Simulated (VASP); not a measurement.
# Timings for TaB2Si5: PBE and r²SCAN

The system is a crystal of composition TaB2Si5. A run at the r²SCAN level (8 atoms, 12×12×4 k mesh) needed 10 min in VASP, with 1 MPI rank on an Intel Xeon.

Cell: 8 atoms, space group P-3m1, edges of 3.218, 3.218 and 12.033 Å, angles of 90°, 90° and 120°, 13.49 Å³ per atom. Single points with forces and stress, run with VASP 6.6.1. Settings: a 12×12×4 k mesh; no spin polarisation.
- PBE (plane waves to 520 eV with PAW (B, Si, Ta_pv)): 3.3 min with 1 MPI rank on an Intel Xeon Platinum 8375C (Ice Lake); no gap, pressure 0.0 GPa, largest force 0.016 eV/Å
- r²SCAN (plane waves to 550 eV with PAW (B, Si, Ta_pv)): 10 min with 1 MPI rank on an Intel Xeon; no gap, pressure −1.5 GPa, largest force 0.110 eV/Å

No ratio is drawn from the two times, since the runs differ in hardware and settings. The time of r²SCAN includes a first step with PBE, which took 2.7 min.

Each step of the r²SCAN run was launched with `mpirun -np 1 vasp_std > vasp.out`.

Each time is the wall time of a single run on a host shared with other jobs, which makes it rough. The results hold for the settings shown, and need not be converged.
